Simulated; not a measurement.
# What r²SCAN and CCSD(T) cost for AlBH4Cl

AlBH4Cl (SMILES [BH3-][AlH][Cl]) has 7 atoms, and is taken here with a charge of −1 and with spin multiplicity 1. A run at the CCSD(T)/def2-SVPD level (103 basis functions) took 3.9 s, on 2 threads of an Intel Xeon Platinum 8375C (Ice Lake).

Neighbour distances: Al–Cl 2.26 Å, Al–B 2.08 Å, Al–H 1.65 Å, B–H 1.23 to 1.25 Å. Single points, computed with an electronic-structure code. Each run used 2 threads of an Intel Xeon Platinum 8375C (Ice Lake).
- PBE0 (def2-TZVPD, 162 functions; also forces): 2.5 s; energy −729.70629 hartree, HOMO–LUMO gap 4.81 eV
- MP2 (def2-TZVPPD, 204 functions; 11 frozen orbitals): 2.6 s; energy −728.94888 hartree, correlation energy −0.42112 hartree
- CCSD(T) (def2-SVPD, 103 functions; 11 frozen orbitals): 3.9 s; energy −728.66809 hartree, correlation energy −0.39942 hartree

No ratio to PBE0/def2-TZVPD is drawn for MP2/def2-TZVPPD or CCSD(T)/def2-SVPD, since the runs differ in settings.

Another geometry was used too. Neighbour distances: Al–Cl 2.13 Å, Al–B 2.04 Å, Al–H 1.67 Å, B–H 1.21 to 1.22 Å. Single point, run with an electronic-structure code. Settings: def2-SVPD (103 functions); no search from other starts. r²SCAN-D4 took 1.4 s on 2 threads of an Intel Xeon Platinum 8375C (Ice Lake). Result: energy −729.67152 hartree.

The CCSD(T)/def2-SVPD run was launched with `dft run input.yaml --threads 2 --pin off --max-ram 4350MiB --events-out events.jsonl --progress --plain --runs-dir runs`.

Each time is the wall time of a single run on a host shared with other jobs, which makes it rough. The times of the program are those of a development build of December 2026. Unless noted, its times include a search for a lower state from other starts. Results belong to these settings; their convergence is not shown here.
